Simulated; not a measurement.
The cost of calculations on GeAsH3

GeAsH3 has 5 atoms, and is taken here with a charge of +1 and with spin multiplicity 4, which need not be its ground state. A run at the CCSDT(Q)/cc-pVTZ level (128 basis functions) finished in 21 s, on one NVIDIA H100 GPU and 2 threads of an AMD EPYC 7R13 (Zen 3). Every run below took under a minute.

Neighbour distances: Ge–As 2.41 Å, As–H 1.52 Å, Ge–H 1.56 Å. Single points, run with an electronic-structure code. Settings: unrestricted.

Method    Basis                    Energy (hartree)  Correlation energy (hartree)  Wall time  Hardware                                            Notes
PBE       cc-pVTZ (128 functions)  −4313.67042       –                             2.0 s      1 × NVIDIA H100 + 2 threads, AMD EPYC 7R13 (Zen 3)
r²SCAN    cc-pVTZ (128 functions)  −4314.30902       –                             2.5 s      1 × NVIDIA H100 + 2 threads, AMD EPYC 7R13 (Zen 3)  also forces
HF        cc-pVTZ (128 functions)  −4311.02360       –                             7.0 s      1 thread, AMD EPYC 7R13 (Zen 3)
B3LYP     cc-pVTZ (128 functions)  −4314.41508       –                             1.8 s      1 × NVIDIA H100 + 2 threads, AMD EPYC 7R13 (Zen 3)
PBE0      cc-pVTZ (128 functions)  −4313.79220       –                             2.1 s      1 × NVIDIA H100 + 2 threads, AMD EPYC 7R13 (Zen 3)  also forces
r²SCAN0   cc-pVTZ (128 functions)  −4314.27868       –                             4.2 s      1 × NVIDIA H100 + 2 threads, AMD EPYC 7R13 (Zen 3)
B2PLYP    cc-pVTZ (128 functions)  −4313.49459       –                             4.5 s      1 × NVIDIA H100 + 2 threads, AMD EPYC 7R13 (Zen 3)  28 frozen orbitals
MP2       cc-pVDZ (69 functions)   −4311.02329       −0.14743                      13 s       1 thread, Arm Neoverse V1                           28 frozen orbitals; also forces
RPA@PBE   cc-pVTZ (128 functions)  −4311.38253       −0.41057                      6.0 s      1 × NVIDIA H100 + 2 threads, AMD EPYC 7R13 (Zen 3)  28 frozen orbitals
CCSD(T)   cc-pVTZ (128 functions)  −4311.25473       −0.23113                      5.5 s      1 × NVIDIA H100 + 2 threads, AMD EPYC 7R13 (Zen 3)  28 frozen orbitals; also forces
CCSDT(Q)  cc-pVTZ (128 functions)  −4311.25663       −0.23303                      21 s       1 × NVIDIA H100 + 2 threads, AMD EPYC 7R13 (Zen 3)  28 frozen orbitals

No ratio to PBE/cc-pVTZ is drawn for the higher levels, because of different hardware or settings or searches for a lower state. CCSDT(Q)/cc-pVTZ lies 1.90 millihartree below CCSD(T)/cc-pVTZ.

The CCSDT(Q)/cc-pVTZ run was launched with:
    dft run in.yaml --threads 2 --pin off --events-out ev --progress --plain --max-ram 15360MiB --backend cuda --devices 0, --max-vram 18GiB

Each time is the wall time of a single run on a shared host, where other jobs can slow it. Other jobs may have used the GPU too. The times of the program are those of a development build of December 2026. Unless noted, its times include a search for a lower state from other starts. The results hold for the settings shown, and need not be converged.
